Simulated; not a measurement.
# MoRe3: results and run times by method

The system is a crystal of composition MoRe3. A relaxation of cell and atoms at the r²SCAN level (4 atoms, 4×4×4 k mesh) needed 13 s, on 1 thread of an Arm Neoverse V2. Every run below took under a minute.

Starting cell: 4 atoms, space group Pm-3m, edges of 3.929 Å, angles of 90°, 15.16 Å³ per atom. Relaxations of cell and atoms, computed with an electronic-structure code. Settings: no spin polarisation.
- PBE (plane waves to 420 eV with PAW; 12×12×12 mesh): 20 s on 1 thread of an Intel Xeon 6975P-C (Granite Rapids); relaxed volume 15.22 Å³/atom, no gap
- r²SCAN (plane waves to 500 eV with PAW; 4×4×4 mesh): 13 s on 1 thread of an Arm Neoverse V2; relaxed volume 14.99 Å³/atom, no gap

No cost ratio is given, since the runs differ in hardware and settings.

The r²SCAN run was launched with `dft run input.yaml --threads 1 --pin off --max-ram 3072MiB --backend cpu --events-out ev --progress --plain --runs-dir out`.

Each time is the wall time of a single run on a shared host, where other jobs can slow it. The times of the program are those of a development build of December 2026. The results hold for the settings shown, and need not be converged.
